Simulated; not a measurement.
# CH2OTe: results and run times by method

CH2OTe (SMILES C1O[Te]1) has 5 atoms, and is taken here as neutral and with spin multiplicity 1. A run at the CCSD(T)/def2-TZVPP level (140 basis functions) finished in 10 s, on 2 threads of an Arm Neoverse V2. Every run below took under a minute.

Neighbour distances: Te–O 2.06 Å, C–Te 2.14 Å, C–O 1.35 Å, C–H 1.09 Å. Single points, computed with an electronic-structure code. Settings: def2-TZVPP (140 functions); core potential. Hardware for each run: 2 threads of an Arm Neoverse V2.
- PBE-D4: 1.2 s; energy −382.42389 hartree
- r²SCAN-D4: 2.3 s; energy −382.59524 hartree
- B3LYP-D4: 1.5 s; energy −382.64590 hartree
- PBE0-D4: 1.4 s; energy −382.43483 hartree, HOMO–LUMO gap 3.68 eV
- ωB97M-V: 4.6 s; energy −382.47990 hartree
- CCSD(T) (6 frozen orbitals): 10 s; energy −381.75641 hartree, correlation energy −0.88293 hartree

At the same numerical settings on the same kind of machine, r²SCAN-D4 took about 1.9 times as long as PBE-D4, ωB97M-V about 3.8 times and CCSD(T) about 8.3 times.

The CCSD(T) run was launched with `dft run in.yaml --threads 2 --pin off --events-out ev --progress --plain --max-ram 4352MiB`.

Times are wall-clock times, each measured once on a host shared with other jobs, which makes it rough. The times of the program are those of a development build of December 2026. Unless noted, its times include a search for a lower state from other starts. The results hold for the settings shown, and need not be converged.
